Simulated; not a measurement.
# Timings for CH4Cl2Si: r²SCAN and PBE0

CH4Cl2Si (SMILES C[SiH](Cl)Cl) has 8 atoms, and is taken here as neutral and with spin multiplicity 3, which need not be its ground state. A run at the PBE0/def2-TZVPD level (208 basis functions) finished in 3.9 min, on 1 thread of an AMD EPYC (Zen 3). Every run below took under five minutes.

Neighbour distances: Si–Cl 2.07 Å, Si–C 1.86 Å, Si–H 1.48 Å, C–H 1.10 Å. Single point, computed with an electronic-structure code. Settings: def2-TZVPD (208 functions); unrestricted. PBE0 took 3.9 min on 1 thread of an AMD EPYC (Zen 3). Result: energy −1249.84150 hartree.

Another geometry was used too. Neighbour distances: Si–Cl 2.02 Å, Si–C 1.90 Å, Si–H 1.46 Å, C–H 1.09 Å. Single point, computed with an electronic-structure code. Settings: def2-SVP (88 functions); unrestricted; no search from other starts. r²SCAN-D4 took 20 s on 1 thread of an AMD EPYC (Zen 3). Result: energy −1249.71914 hartree.

The PBE0/def2-TZVPD run was launched with `dft run input.yaml --threads 1 --pin off --max-ram 2610MiB --events-out events.jsonl --progress --plain --runs-dir runs`.

Each time is the wall time of a single run on a host shared with other jobs, which makes it rough. The times of the program are those of a development build of December 2026. Unless noted, its times include a search for a lower state from other starts. Results belong to these settings; their convergence is not shown here.
